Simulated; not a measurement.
# How long does CCSD(T) take for CH9NOSi2?

CH9NOSi2 (SMILES C[SiH2][SiH](N)O) has 14 atoms, and is taken here as neutral and with spin multiplicity 1. A run at the CCSD(T)/def2-TZVPP level (303 basis functions) took 9.9 min, on 4 threads of an AMD EPYC 7B13 (Zen 3).

Neighbour distances include: Si–Si 2.34 Å, Si–O 1.66 Å, Si–N 1.71 Å, Si–C 1.88 Å. Single points, run with an electronic-structure code. Hardware for each run: 4 threads of an AMD EPYC 7B13 (Zen 3).

| Method | Basis | Energy (hartree) | Correlation energy (hartree) | HOMO–LUMO gap (eV) | Dipole (D) | Wall time | Notes |
| --- | --- | --- | --- | --- | --- | --- | --- |
| PBE-D4 | def2-TZVPP (303 functions) | −752.16200 | – | 5.36 | 1.77 | 3.0 s | also forces |
| r²SCAN-D4 | def2-TZVPP (303 functions) | −752.52222 | – | 6.00 | 1.80 | 5.0 s | also forces |
| PBE0-D4 | def2-TZVPP (303 functions) | −752.23431 | – | 7.48 | – | 3.6 s |  |
| ωB97M-V | def2-TZVPP (303 functions) | −752.54436 | – | 11.21 | 1.82 | 12 s | also forces |
| ωB97X-V | def2-TZVPP (303 functions) | −752.52181 | – | 11.76 | – | 9.0 s |  |
| B2PLYP | def2-TZVPP (303 functions) | −752.29099 | – | – | – | 6.5 s | 13 frozen orbitals |
| MP2 | def2-QZVPP (581 functions) | −751.45291 | −0.95052 | – | – | 28 s | 13 frozen orbitals |
| CCSD(T) | def2-TZVPP (303 functions) | −751.44952 | −0.97403 | – | – | 9.9 min | 13 frozen orbitals |

At the same numerical settings on the same kind of machine, r²SCAN-D4/def2-TZVPP took about 1.7 times as long as PBE-D4/def2-TZVPP, and ωB97M-V/def2-TZVPP about 4.1 times. No ratio to PBE-D4/def2-TZVPP is drawn for the other higher levels, since the runs differ in settings.

The CCSD(T)/def2-TZVPP run was launched with `dft run in.yaml --threads 4 --pin off --events-out ev --progress --plain --max-ram 10444MiB`.

Times are wall-clock times, each measured once on a shared host, where other jobs can slow it. The times of the program are those of a development build of December 2026. Unless noted, its times include a search for a lower state from other starts. Results belong to these settings; their convergence is not shown here.
